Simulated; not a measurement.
# GaBHSCl: results and run times by method

GaBHSCl has 5 atoms, and is taken here as neutral and with spin multiplicity 1. A run at the CCSD(T)/def2-TZVPP level (177 basis functions) needed 55 s, on 2 threads of an Arm Neoverse V2.

Neighbour distances: Ga–S 2.36 Å, B–Cl 1.75 Å, B–S 1.76 Å, B–H 1.22 Å. Single points, computed with an electronic-structure code. Hardware for each run: 2 threads of an Arm Neoverse V2.

| Method | Basis | Energy (hartree) | Correlation energy (hartree) | HOMO–LUMO gap (eV) | Dipole (D) | Wall time | Notes |
| --- | --- | --- | --- | --- | --- | --- | --- |
| LDA | def2-TZVPP (177 functions) | −2802.67370 | – | 3.46 | – | 1.4 s |  |
| BLYP-D4 | def2-TZVPP (177 functions) | −2808.90824 | – | 3.44 | – | 2.5 s |  |
| B97M-V | def2-TZVPP (177 functions) | −2808.25463 | – | 3.75 | – | 12 s |  |
| r²SCAN-D4 | def2-TZVPP (177 functions) | −2808.74798 | – | 3.88 | 2.45 | 6.5 s | also forces |
| HSE06-D4 | def2-TZVPP (177 functions) | −2808.24355 | – | 4.42 | – | 4.1 s |  |
| PBE0-D4 | def2-TZVPP (177 functions) | −2808.26084 | – | 5.18 | – | 3.7 s |  |
| r²SCAN0-D4 | def2-TZVPP (177 functions) | −2808.71186 | – | 5.41 | – | 7.5 s |  |
| PBE-QIDH | def2-TZVPP (177 functions) | −2807.73809 | – | – | – | 6.5 s | 20 frozen orbitals |
| MP2 | def2-QZVPP (316 functions) | −2806.69786 | −0.95422 | – | – | 18 s | 20 frozen orbitals |
| RPA@PBE | def2-TZVPP (177 functions) | −2806.69793 | −1.07938 | – | – | 4.7 s | 20 frozen orbitals |
| CCSD(T) | def2-TZVPP (177 functions) | −2806.41014 | −0.73061 | – | – | 55 s | 20 frozen orbitals |

With matching settings and hardware, PBE-QIDH/def2-TZVPP took about 4.8 times as long as LDA/def2-TZVPP, RPA@PBE/def2-TZVPP about 3.5 times and CCSD(T)/def2-TZVPP about 41 times. No ratio to LDA/def2-TZVPP is drawn for r²SCAN-D4/def2-TZVPP or MP2/def2-QZVPP, since the runs differ in settings.

The CCSD(T)/def2-TZVPP run was launched with `dft run in.yaml --threads 2 --pin off --events-out ev --progress --plain --max-ram 4352MiB`.

Times are wall-clock times, each measured once on a shared host, where other jobs can slow it. The program was a development build of December 2026, and later builds may differ in speed. Unless noted, its times include a search for a lower state from other starts. The results hold for the settings shown, and need not be converged.
